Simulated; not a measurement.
The cost of calculations on C2H12Al2N2

C2H12Al2N2 has 18 atoms, and is taken here with a charge of +1 and with spin multiplicity 2. A run at the B2GP-PLYP/def2-TZVP level (270 basis functions) finished in 2.9 min, on 8 threads of an Intel Xeon at 2.5 GHz. Every run below took under five minutes.

Neighbour distances include: Al–Al 2.85 Å, Al–N 1.97 Å, Al–C 1.96 Å, Al–H 1.60 Å. Single point, run with an electronic-structure code. Settings: def2-SVPD (224 functions); unrestricted. PBE0 took 92 s on 2 threads of an Intel Xeon Platinum 8259CL (Cascade Lake). Result: energy −676.87886 hartree.

Another geometry was used too. Neighbour distances include: Al–Al 2.82 Å, Al–N 1.96 Å, Al–C 1.96 Å, Al–H 1.60 Å. Single point with forces, run with an electronic-structure code. Settings: def2-TZVP (270 functions); unrestricted. B2GP-PLYP (14 frozen orbitals) took 2.9 min on 8 threads of an Intel Xeon at 2.5 GHz. Result: energy −677.15844 hartree.

The B2GP-PLYP/def2-TZVP run was launched with:
    dft run in.yaml --threads 8 --pin off --events-out ev --progress --plain --max-ram 20889MiB

Each time is the wall time of a single run on a shared host, where other jobs can slow it. The program was a development build of December 2026, and later builds may differ in speed. Unless noted, its times include a search for a lower state from other starts. The results hold for the settings shown, and need not be converged.
